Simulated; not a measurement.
# CH2AlNS at 4 levels of theory: results, times and hardware

CH2AlNS has 6 atoms, and is taken here with a charge of −1 and with spin multiplicity 2. A run at the CCSD(T)/def2-TZVPD level (181 basis functions) finished in 5.5 min, on 4 threads of an Arm Neoverse V1, building on an earlier run. Every run below took under ten minutes.

Neighbour distances: C–S 1.57 Å, Al–N 1.78 Å, C–N 1.20 Å, Al–H 1.57 Å. Single points, computed with an electronic-structure code. Settings: def2-TZVPD (181 functions); unrestricted; no search from other starts; started from an earlier run. Each one ran with 4 threads of an Arm Neoverse V1.

| Method | Energy (hartree) | Correlation energy (hartree) | Wall time | Notes |
| --- | --- | --- | --- | --- |
| PBE-D4 | −734.38089 | – | 2.9 s |  |
| r²SCAN-D4 | −734.69167 | – | 6.0 s |  |
| PBE0-D4 | −734.42857 | – | 3.8 s |  |
| CCSD(T) | −733.67688 | −0.65911 | 5.5 min | 12 frozen orbitals |

No ratio to PBE-D4 is drawn for r²SCAN-D4, PBE0-D4 or CCSD(T), because of different settings or a start from an earlier run. The highest filled level lies above zero in at least one run, where the extra charge is then held only by the finite basis.

The CCSD(T) run was launched with `dft run in.yaml --threads 4 --pin off --events-out ev --progress --plain --max-ram 3916MiB`.

Each time is the wall time of a single run on a host shared with other jobs, which makes it rough. The program was a development build of December 2026, and later builds may differ in speed. The results hold for the settings shown, and need not be converged.
